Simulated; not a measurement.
# The cost of calculations on GaBGeH3Cl

GaBGeH3Cl has 7 atoms, and is taken here as neutral and with spin multiplicity 1. A run at the r²SCAN-D4/def2-SVP level (111 basis functions) finished in 2.8 s, on 2 threads of an Intel Xeon Platinum 8259CL (Cascade Lake).

Neighbour distances include: Ga–Cl 2.31 Å, B–Ge 2.11 Å, B–Cl 2.00 Å, Ge–H 1.62 Å. Single points, run with an electronic-structure code. Each one ran with 2 threads of an Intel Xeon Platinum 8259CL (Cascade Lake).

| Method | Basis | Energy (hartree) | HOMO–LUMO gap (eV) | Wall time | Notes |
| --- | --- | --- | --- | --- | --- |
| r²SCAN-D4 | def2-SVP (111 functions) | −4487.96621 | 1.93 | 2.8 s | no search from other starts |
| HF | STO-3G (53 functions) | −4433.23640 | – | 3.9 s |  |

No ratio is drawn from the two times, since the runs differ in settings.

The r²SCAN-D4/def2-SVP run was launched with `dft run input.yaml --threads 2 --pin off --max-ram 4350MiB --events-out events.jsonl --progress --plain --runs-dir runs`.

Times are wall-clock times, each measured once on a shared host, where other jobs can slow it. The times of the program are those of a development build of December 2026. Unless noted, its times include a search for a lower state from other starts. Results belong to these settings; their convergence is not shown here.
